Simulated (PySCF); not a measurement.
# How long does PBE0 take for C4H13NOSi2?

C4H13NOSi2 (SMILES CCOC1C[SiH2]N[SiH2]1) has 21 atoms, and is taken here as neutral and with spin multiplicity 1. An NMR calculation at the PBE0/pcSseg-1 level (215 basis functions) finished in 73 s in PySCF, on 1 thread of an Arm Neoverse N1. Every run below took under five minutes.

Neighbour distances include: Si–N 1.74 to 1.75 Å, Si–C 1.89 to 1.91 Å, C–O 1.40 Å, C–C 1.51 to 1.54 Å. NMR calculations, computed with PySCF 2.14.0 (with in-house routines). Settings: pcSseg-1 (215 functions); density fitting. Hardware for each run: 1 thread of an Arm Neoverse N1.
- CAM-B3LYP: 97 s; mean C shielding 140.4 ppm, mean H shielding 28.64 ppm, HOMO–LUMO gap 10.07 eV
- PBE0 (continuum solvent, methanol): 73 s; mean C shielding 143.0 ppm, mean H shielding 28.43 ppm, HOMO–LUMO gap 7.70 eV

No ratio is drawn from the two times, since the runs differ in settings.

Times are wall-clock times, each measured once on a shared host, where other jobs can slow it. Results belong to these settings; their convergence is not shown here.
